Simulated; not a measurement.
# What PBE and r²SCAN cost for NbOs2Ga

The system is a crystal of composition NbOs2Ga. A relaxation of cell and atoms at the r²SCAN level (4 atoms, 14×14×14 k mesh) needed 51 s, on 1 thread of an Intel Xeon 6975P-C (Granite Rapids). Every run below took under a minute.

Starting cell: 4 atoms, space group Fm-3m, edges of 4.402 Å, angles of 60°, 15.08 Å³ per atom. Relaxations of cell and atoms, computed with an electronic-structure code. Settings: a 14×14×14 k mesh; no spin polarisation. Hardware for each run: 1 thread of an Intel Xeon 6975P-C (Granite Rapids).
- PBE (plane waves to 420 eV with PAW): 24 s; relaxed volume 15.20 Å³/atom, no gap
- r²SCAN (plane waves to 500 eV with PAW): 51 s; relaxed volume 14.93 Å³/atom, no gap

No ratio is drawn from the two times, since the runs differ in settings.

The r²SCAN run was launched with `dft run input.yaml --threads 1 --pin off --max-ram 2560MiB --backend cpu --events-out ev --progress --plain --runs-dir out`.

Each time is the wall time of a single run on a host shared with other jobs, which makes it rough. The program was a development build of December 2026, and later builds may differ in speed. Results belong to these settings; their convergence is not shown here.
